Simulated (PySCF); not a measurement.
# C3H9B2ClO at 2 levels of theory: results, times and hardware

C3H9B2ClO (SMILES BOBCC(C)Cl) has 16 atoms, and is taken here as neutral and with spin multiplicity 1. A run at the PBE0/def2-SVP level (147 basis functions) finished in 7.1 s in PySCF, on 1 thread of an Arm Neoverse V1. Every run below took under a minute.

Neighbour distances include: C–Cl 1.80 Å, B–O 1.30 Å, C–C 1.52 Å, B–C 1.61 Å. Single point, run with PySCF 2.14.0 (with in-house routines). Settings: def2-SVP (147 functions); density fitting; continuum solvent, acetone. PBE0 took 7.1 s on 1 thread of an Arm Neoverse V1. Result: energy −704.16115 hartree, HOMO–LUMO gap 7.68 eV, dipole 2.83 D.

The geometry is the same as above. NMR calculation, run with PySCF 2.14.0 (with in-house routines). Settings: pcSseg-1 (171 functions); density fitting; continuum solvent, acetone. KT2 took 15 s on 1 thread of an Arm Neoverse V1. Result: mean C shielding 140.9 ppm, mean H shielding 28.33 ppm, HOMO–LUMO gap 5.43 eV.

Each time is the wall time of a single run on a shared host, where other jobs can slow it. Results belong to these settings; their convergence is not shown here.
